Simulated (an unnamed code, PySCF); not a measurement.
The cost of calculations on C4H7FO2S

C4H7FO2S (SMILES COC(=S)C(F)OC) has 15 atoms, and is taken here as neutral and with spin multiplicity 1. A run at the CCSD(T)/def2-SVP level (151 basis functions) needed 50 s in the unnamed code, on 4 threads of an Arm Neoverse V1.

Neighbour distances include: C–S 1.63 Å, C–F 1.40 Å, C–O 1.32 to 1.44 Å, C–C 1.53 Å. Single points, run with the unnamed code. Each one ran with 4 threads of an Arm Neoverse V1.

Method   Basis                       Energy (hartree)  Correlation energy (hartree)  Wall time  Notes
MP2      def2-TZVPP (357 functions)  −803.92881        −1.55734                      13 s       12 frozen orbitals
CCSD(T)  def2-SVP (151 functions)    −803.07909        −1.32644                      50 s       12 frozen orbitals

No ratio is drawn from the two times, since the runs differ in settings.

Another geometry was used too. Neighbour distances include: C–S 1.62 Å, C–F 1.38 Å, C–O 1.32 to 1.42 Å, C–C 1.53 Å. NMR calculation, run with PySCF 2.14.0 (with in-house routines). Settings: pcSseg-1 (178 functions); density fitting; continuum solvent, acetone; B97-2. Result: mean C shielding 73.8 ppm, mean H shielding 27.33 ppm, HOMO–LUMO gap 4.92 eV.

Another geometry was used too. Neighbour distances include: C–S 1.62 Å, C–F 1.40 Å, C–O 1.31 to 1.42 Å, C–C 1.52 Å. Single point, run with the unnamed code. Settings: def2-SVP (151 functions); no search from other starts. r²SCAN-D4 took 2.3 s on 4 threads of an Arm Neoverse V1. Result: energy −804.41356 hartree.

The CCSD(T)/def2-SVP run was launched with:
    dft run input.yaml --threads 4 --pin off --max-ram 7830MiB --events-out events.jsonl --progress --plain --runs-dir runs

Times are wall-clock times, each measured once on a shared host, where other jobs can slow it. The unnamed code was a development build of December 2026, and later builds may differ in speed. Unless noted, its times include a search for a lower state from other starts. The results hold for the settings shown, and need not be converged.
